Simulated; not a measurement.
The cost of calculations on MoCo3

The system is a crystal of composition MoCo3. A relaxation of cell and atoms at the r²SCAN level (8 atoms, 6×6×7 k mesh) took 6.6 min, on 4 threads of an Intel Xeon at 2.5 GHz (Skylake/Cascade Lake).

Starting cell: 8 atoms, space group P6_3/mmc, edges of 5.125, 5.125 and 4.112 Å, angles of 90°, 90° and 120°, 11.69 Å³ per atom. Relaxations of cell and atoms, run with an electronic-structure code. Settings: spin-polarised.

Method  Basis        k mesh    Relaxed volume (Å³/atom)  Gap (eV)  Net moment (μB)  Wall time  Hardware                                                 Notes
PBE     PAW, 420 eV  12×12×10  11.51                     none      1.88             26 min     1 thread, Intel Xeon at 2.5 GHz (Skylake/Cascade Lake)   also populations and fields on a grid
r²SCAN  PAW, 500 eV  6×6×7     11.33                     none      3.78             6.6 min    4 threads, Intel Xeon at 2.5 GHz (Skylake/Cascade Lake)

No ratio is drawn from the two times, since the runs differ in hardware and settings.

The r²SCAN run was launched with:
    dft run input.yaml --threads 4 --pin off --max-ram 11264MiB --backend cpu --events-out ev --progress --plain --runs-dir out

Each time is the wall time of a single run on a shared host, where other jobs can slow it. The program was a development build of December 2026, and later builds may differ in speed. With spin, its times can include a search for a lower state. Some runs may not have reached the lowest state. Results belong to these settings; their convergence is not shown here.
